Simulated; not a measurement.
# C3H7B: results and run times by method

C3H7B (SMILES CB1CC1) has 11 atoms, and is taken here as neutral and with spin multiplicity 1. A run at the CCSD(T)/def2-TZVPP level (222 basis functions) took 68 s, on 2 threads of an AMD EPYC 7B13 (Zen 3). Every run below took under five minutes.

Neighbour distances: C–C 1.55 Å, B–C 1.53 to 1.54 Å, C–H 1.09 to 1.10 Å. Single points, computed with an electronic-structure code. Each one ran with 2 threads of an AMD EPYC 7B13 (Zen 3).

| Method | Basis | Energy (hartree) | Correlation energy (hartree) | HOMO–LUMO gap (eV) | Dipole (D) | Wall time | Notes |
| --- | --- | --- | --- | --- | --- | --- | --- |
| BLYP-D4 | def2-TZVPP (222 functions) | −143.31816 | – | 4.06 | – | 2.0 s |  |
| revPBE-D4 | def2-TZVPP (222 functions) | −143.36814 | – | 4.06 | – | 1.9 s |  |
| B97M-V | def2-TZVPP (222 functions) | −143.40995 | – | 4.71 | – | 7.0 s |  |
| r²SCAN-D4 | def2-TZVPP (222 functions) | −143.29769 | – | 4.63 | 0.55 | 3.9 s | also forces |
| HSE06-D4 | def2-TZVPP (222 functions) | −143.20091 | – | 5.52 | – | 2.9 s |  |
| PBE0-D4 | def2-TZVPP (222 functions) | −143.21099 | – | 6.31 | – | 2.7 s |  |
| r²SCAN0-D4 | def2-TZVPP (222 functions) | −143.28870 | – | 6.69 | – | 5.0 s |  |
| PBE-QIDH | def2-TZVPP (222 functions) | −143.18214 | – | – | – | 4.4 s | 4 frozen orbitals |
| MP2 | def2-QZVPP (438 functions) | −143.02609 | −0.64905 | – | – | 28 s | 4 frozen orbitals |
| RPA@PBE | def2-TZVPP (222 functions) | −143.37895 | −1.04217 | – | – | 4.5 s | 4 frozen orbitals |
| CCSD(T) | def2-TZVPP (222 functions) | −143.04903 | −0.67860 | – | – | 68 s | 4 frozen orbitals |

On like hardware and at like settings, PBE-QIDH/def2-TZVPP took about 2.2 times as long as BLYP-D4/def2-TZVPP, RPA@PBE/def2-TZVPP about 2.2 times and CCSD(T)/def2-TZVPP about 34 times. No ratio to BLYP-D4/def2-TZVPP is drawn for r²SCAN-D4/def2-TZVPP or MP2/def2-QZVPP, since the runs differ in settings.

The CCSD(T)/def2-TZVPP run was launched with `dft run in.yaml --threads 2 --pin off --events-out ev --progress --plain --max-ram 4352MiB`.

Each time is the wall time of a single run on a shared host, where other jobs can slow it. The times of the program are those of a development build of December 2026. Unless noted, its times include a search for a lower state from other starts. Results belong to these settings; their convergence is not shown here.
